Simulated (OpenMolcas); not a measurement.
# Timings for AlHICl: BP86, MP2 and more

AlHICl (SMILES [Cl][AlH][I]) has 4 atoms, and is taken here as neutral and with spin multiplicity 1. A run at the MP2/def2-TZVP level (130 basis functions) took 21 s in OpenMolcas, on 1 thread of an Arm Neoverse V2.

Neighbour distances: Al–I 2.51 Å, Al–Cl 2.01 Å, Al–H 1.52 Å. Single points, computed with OpenMolcas 26.06. Each one ran with 1 thread of an Arm Neoverse V2.

| Method | Basis | Energy (hartree) | Correlation energy (hartree) | HOMO–LUMO gap (eV) | Dipole (D) | Wall time | Notes |
| --- | --- | --- | --- | --- | --- | --- | --- |
| BP86 | def2-TZVP (130 functions) | −1001.27769 | – | 4.41 | 0.61 | 47 s | core potential; also forces |
| HF | def2-SVP (67 functions) | −998.56196 | – | 11.56 | 1.05 | 3.9 s | core potential; also forces |
| PBE0 | def2-SVP (67 functions) | −1000.57395 | – | 6.23 | 0.82 | 11 s | core potential; also forces |
| MP2 | 3-21G (59 functions) | −7585.97908 | −0.10188 | – | – | 2.2 s | 28 frozen orbitals |
| MP2 | def2-TZVP (130 functions) | −999.56221 | −0.74752 | – | – | 21 s | 14 frozen orbitals; core potential |

With matching settings and hardware, PBE0/def2-SVP took about 2.7 times as long as HF/def2-SVP. No ratio to HF/def2-SVP is drawn for MP2/3-21G or MP2/def2-TZVP, since the runs differ in settings.

The MP2/def2-TZVP run was launched with `pymolcas calc.input > calc.log`.

Times are wall-clock times, each measured once on a host shared with other jobs, which makes it rough. Results belong to these settings; their convergence is not shown here.
